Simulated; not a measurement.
# Si63Se: results and run times by method

The system is a supercell of composition Si63Se with a charge of +2 per cell. A run at the HSE06 level (64 atoms, 2×2×2 shifted k mesh) needed 2.0 min, on 8 threads of an Intel Xeon 6975P-C (Granite Rapids). Every run below took under five minutes.

Cell: 64 atoms, edges of 10.862 Å, angles of 90°, 20.02 Å³ per atom. Single points with forces and field gradients, computed with an electronic-structure code. Settings: a 2×2×2 shifted k mesh; no spin polarisation. Each one ran with 8 threads of an Intel Xeon 6975P-C (Granite Rapids).

| Method | Basis | Gap (eV) | Largest force (eV/Å) | Wall time |
| --- | --- | --- | --- | --- |
| LDA | PAW, 420 eV | 0.68 | 0.018 | 3.5 s |
| r²SCAN | PAW, 500 eV | 0.96 | 0.024 | 6.2 s |
| HSE06 | PAW, 420 eV | 1.36 | 0.079 | 2.0 min |

On like hardware and at like settings, HSE06 took about 35 times as long as LDA. No ratio to LDA is drawn for r²SCAN, since the runs differ in settings. The gap is 0.68 eV wider with HSE06 than with LDA.

The HSE06 run was launched with `dft run input.yaml --threads 8 --pin off --max-ram 24576MiB --backend cpu --events-out ev --progress --plain --runs-dir out`.

Times are wall-clock times, each measured once on a shared host, where other jobs can slow it. The program was a development build of December 2026, and later builds may differ in speed. Gaps lie between the cell's highest filled and lowest empty level on the k mesh. Results belong to these settings; their convergence is not shown here.
